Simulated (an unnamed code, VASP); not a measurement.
# Pb3SnO8: PBEsol and HSE06

The system is a periodic cell of composition Pb3SnO8. A run at the HSE06 level (72 atoms, 1×1×1 shifted k mesh) needed 34 s in the unnamed code, on one NVIDIA GB300 GPU and 8 threads of an Arm Neoverse V2.

Cell: 72 atoms, space group P1, edges of 9.919, 9.843 and 10.063 Å, angles of 90°, 13.64 Å³ per atom. Single point with forces, populations and analysis of states, run with the unnamed code. Settings: plane waves to 420 eV with PAW; a 1×1×1 shifted k mesh; no spin polarisation; symmetry off. HSE06 took 34 s on one NVIDIA GB300 GPU and 8 threads of an Arm Neoverse V2. Result: gap 1.97 eV, largest force 0.194 eV/Å.

The cell is the same as above. Single point with forces and stress, run with VASP 6.6.1. Settings: plane waves to 700 eV with PAW (O, Pb_d, Sn_d); a 1×1×1 shifted k mesh; no spin polarisation; symmetry off. PBEsol result: gap 0.69 eV, pressure 0.2 GPa, largest force 0.035 eV/Å.

The HSE06 run was launched with `dft run in.yaml --threads 8 --pin off --max-ram 118750MiB --runs-dir r --events-out ev --progress --plain --backend cuda --devices 0,`.

Each time is the wall time of a single run on a shared host, where other jobs can slow it. Other jobs may have used the GPU too. The unnamed code was a development build of December 2026, and later builds may differ in speed. Gaps are read on the k mesh, which can miss the band edges. The results hold for the settings shown, and need not be converged.
